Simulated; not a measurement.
Timings for C2H4BF: PBE, CCSD(T) and more

C2H4BF (SMILES CB=CF) has 8 atoms, and is taken here as neutral and with spin multiplicity 1. A run at the CCSD(T)/def2-TZVPP level (180 basis functions) needed 52 s, on 2 threads of an Arm Neoverse V1.

Neighbour distances: C–F 1.36 Å, B–C 1.40 to 1.52 Å, C–H 1.09 to 1.10 Å. Single points, run with an electronic-structure code. Settings: def2-TZVPP (180 functions). Each run used 2 threads of an Arm Neoverse V1.

Method     Energy (hartree)  Correlation energy (hartree)  HOMO–LUMO gap (eV)  Wall time  Notes
PBE-D4     −203.07412        –                             –                   1.7 s
r²SCAN-D4  −203.20599        –                             –                   3.6 s
B3LYP-D4   −203.33352        –                             –                   2.3 s
PBE0-D4    −203.08754        –                             4.39                2.3 s
ωB97M-V    −203.23663        –                             –                   7.5 s
CCSD(T)    −202.91647        −0.72598                      –                   52 s       4 frozen orbitals

On like hardware and at like settings, r²SCAN-D4 took about 2.1 times as long as PBE-D4, ωB97M-V about 4.4 times and CCSD(T) about 30 times.

The CCSD(T) run was launched with:
    dft run in.yaml --threads 2 --pin off --events-out ev --progress --plain --max-ram 4352MiB

Times are wall-clock times, each measured once on a host shared with other jobs, which makes it rough. The times of the program are those of a development build of December 2026. Unless noted, its times include a search for a lower state from other starts. Results belong to these settings; their convergence is not shown here.
